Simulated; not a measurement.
The cost of calculations on C2H9GaOSi

C2H9GaOSi (SMILES [CH3][Ga]([SiH3])[CH2]O) has 14 atoms, and is taken here as neutral and with spin multiplicity 1. A run at the CCSD(T)/def2-SVP level (137 basis functions) needed 37 s, on 2 threads of an Arm Neoverse V1. Every run below took under a minute.

Neighbour distances include: Ga–Si 2.42 Å, Ga–C 1.97 to 1.98 Å, C–O 1.45 Å, Si–H 1.50 Å. Single points, run with an electronic-structure code. Each one ran with 2 threads of an Arm Neoverse V1.

Method   Basis                       Energy (hartree)  Correlation energy (hartree)  Wall time  Notes
MP2      def2-TZVPP (309 functions)  −2369.02239       −0.96025                      13 s       17 frozen orbitals
CCSD(T)  def2-SVP (137 functions)    −2368.40415       −0.87420                      37 s       17 frozen orbitals

No cost ratio is given, since the runs differ in settings.

The CCSD(T)/def2-SVP run was launched with:
    dft run input.yaml --threads 2 --pin off --max-ram 5220MiB --events-out events.jsonl --progress --plain --runs-dir runs

Each time is the wall time of a single run on a host shared with other jobs, which makes it rough. The program was a development build of December 2026, and later builds may differ in speed. Unless noted, its times include a search for a lower state from other starts. Results belong to these settings; their convergence is not shown here.
